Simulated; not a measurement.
# What PBE and PBE0 cost for BGe18H28

BGe18H28 has 47 atoms, and is taken here with a charge of −1 and with spin multiplicity 1. A run at the PBE0-D4/def2-TZVP level (1063 basis functions) took 13 s, on one NVIDIA H100 GPU and 11 threads of an AMD EPYC 7R13 (Zen 3). Every run below took under a minute.

Neighbour distances: Ge–Ge 2.44 to 2.49 Å, B–Ge 2.07 to 2.13 Å, Ge–H 1.55 to 1.56 Å. Single points, computed with an electronic-structure code. Settings: def2-TZVP (1063 functions); no search from other starts; density fitting. Each run used one NVIDIA H100 GPU and 11 threads of an AMD EPYC 7R13 (Zen 3).
- PBE-D4 (started from an earlier run): 9.5 s; energy −37422.56720 hartree, HOMO–LUMO gap 3.00 eV
- PBE0-D4: 13 s; energy −37423.57694 hartree, HOMO–LUMO gap 4.49 eV
- r²SCAN0-D4 (started from an earlier run): 15 s; energy −37427.76816 hartree, HOMO–LUMO gap 4.67 eV

No ratio to PBE-D4 is drawn for PBE0-D4 or r²SCAN0-D4, because of different settings or a start from an earlier run.

The PBE0-D4 run was launched with `dft run in.yaml --threads 11 --pin off --events-out ev --progress --plain --max-ram 174080MiB --backend cuda --devices 0, --max-vram 75GiB`.

Each time is the wall time of a single run on a host shared with other jobs, which makes it rough. The program was a development build of December 2026, and later builds may differ in speed. The results hold for the settings shown, and need not be converged.
